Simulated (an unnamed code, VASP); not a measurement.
# What HSE06 cost for MgGe63

The system is a supercell of composition MgGe63. A run at the HSE06 level (64 atoms, 1×1×1 shifted k mesh) took 2.3 min in the unnamed code, on one NVIDIA GB300 GPU and 8 threads of an Arm Neoverse V2.

Cell: 64 atoms, edges of 11.351 Å, angles of 90°, 22.85 Å³ per atom. Single point with forces, populations and analysis of states, computed with the unnamed code. Settings: plane waves to 420 eV with PAW; a 1×1×1 shifted k mesh; spin-polarised; symmetry off. HSE06 took 2.3 min on one NVIDIA GB300 GPU and 8 threads of an Arm Neoverse V2. Result: largest force 0.200 eV/Å.

At one k point in this cell, the results of HSE06 may be off.

Cell: 64 atoms, edges of 11.351 Å, angles of 90°, 22.85 Å³ per atom. Its atoms' positions may differ from those above. Single point with forces and stress, run with VASP 6.6.1. Settings: plane waves to 520 eV with PAW (Ge_d, Mg); a 1×1×1 shifted k mesh; no spin polarisation; symmetry off. PBEsol result: gap 0.02 eV, pressure 0.3 GPa, largest force 0.275 eV/Å.

The HSE06 run was launched with `dft run in.yaml --threads 8 --pin off --max-ram 118750MiB --runs-dir r --events-out ev --progress --plain --backend cuda --devices 0,`.

Each time is the wall time of a single run on a host shared with other jobs, which makes it rough. Other jobs may have used the GPU too. The unnamed code was a development build of December 2026, and later builds may differ in speed. With spin, its times can include a search for a lower state. Gaps lie between the cell's highest filled and lowest empty level on the k mesh. Results belong to these settings; their convergence is not shown here.
